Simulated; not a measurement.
# The cost of calculations on C3H8OSi

C3H8OSi has 13 atoms, and is taken here as neutral and with spin multiplicity 1. A run at the CCSD(T)/def2-TZVPP level (278 basis functions) needed 3.7 min, on 4 threads of an Arm Neoverse V1.

Neighbour distances include: Si–O 1.67 Å, Si–C 1.86 to 2.27 Å, C–O 1.45 Å, C–C 1.55 Å. Single points, run with an electronic-structure code. Each one ran with 4 threads of an Arm Neoverse V1.

| Method | Basis | Energy (hartree) | Correlation energy (hartree) | HOMO–LUMO gap (eV) | Dipole (D) | Wall time | Notes |
| --- | --- | --- | --- | --- | --- | --- | --- |
| PBE-D4 | def2-TZVPP (278 functions) | −483.57459 | – | 5.76 | 1.68 | 2.8 s | also forces |
| r²SCAN-D4 | def2-TZVPP (278 functions) | −483.83024 | – | 6.48 | 1.73 | 6.0 s | also forces |
| PBE0-D4 | def2-TZVPP (278 functions) | −483.62456 | – | 8.16 | – | 3.4 s |  |
| ωB97M-V | def2-TZVPP (278 functions) | −483.85588 | – | 12.17 | 1.76 | 14 s | also forces |
| ωB97X-V | def2-TZVPP (278 functions) | −483.86382 | – | 12.61 | – | 9.0 s |  |
| B2PLYP | def2-TZVPP (278 functions) | −483.68166 | – | – | – | 6.5 s | 9 frozen orbitals |
| MP2 | def2-QZVPP (538 functions) | −483.12512 | −0.93263 | – | – | 29 s | 9 frozen orbitals |
| CCSD(T) | def2-TZVPP (278 functions) | −483.12784 | −0.95372 | – | – | 3.7 min | 9 frozen orbitals |

On like hardware and at like settings, r²SCAN-D4/def2-TZVPP took about 2.1 times as long as PBE-D4/def2-TZVPP, and ωB97M-V/def2-TZVPP about 4.8 times. No ratio to PBE-D4/def2-TZVPP is drawn for the other higher levels, since the runs differ in settings.

The CCSD(T)/def2-TZVPP run was launched with `dft run in.yaml --threads 4 --pin off --events-out ev --progress --plain --max-ram 10444MiB`.

Times are wall-clock times, each measured once on a host shared with other jobs, which makes it rough. The times of the program are those of a development build of December 2026. Unless noted, its times include a search for a lower state from other starts. Results belong to these settings; their convergence is not shown here.
